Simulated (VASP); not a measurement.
# Be3SbP at 2 levels of theory: results, times and hardware

The system is a crystal of composition Be3SbP. A relaxation of cell and atoms at the r²SCAN level (5 atoms, 4×4×4 k mesh) took 2.7 min in VASP, with 1 MPI rank on an Intel Xeon 6975P-C (Granite Rapids). Every run below took under five minutes.

Starting cell: 5 atoms, space group Pm-3m, edges of 4.209 Å, angles of 90°, 14.91 Å³ per atom. Relaxation of cell and atoms, run with VASP 6.6.1. Settings: plane waves to 600 eV with PAW (Be, P, Sb); an 8×8×8 k mesh; no spin polarisation. PBEsol took 52 s with 1 MPI rank on an Intel Xeon Platinum 8259CL (Cascade Lake). Result: relaxed volume 14.97 Å³/atom, no gap.

Starting cell: 5 atoms, space group Pm-3m, edges of 4.710 Å, angles of 90°, 20.90 Å³ per atom. Relaxation of cell and atoms, run with VASP 6.6.1. Settings: plane waves to 600 eV with PAW (Be, P, Sb); a 4×4×4 k mesh; no spin polarisation. r²SCAN took 2.7 min with 1 MPI rank on an Intel Xeon 6975P-C (Granite Rapids). Result: relaxed volume 15.27 Å³/atom, no gap.

The time of r²SCAN includes a first step with PBE, which took 15 s.

Each step of the r²SCAN run was launched with `mpirun -np 1 vasp_std > vasp.out`.

Each time is the wall time of a single run on a host shared with other jobs, which makes it rough. Results belong to these settings; their convergence is not shown here.
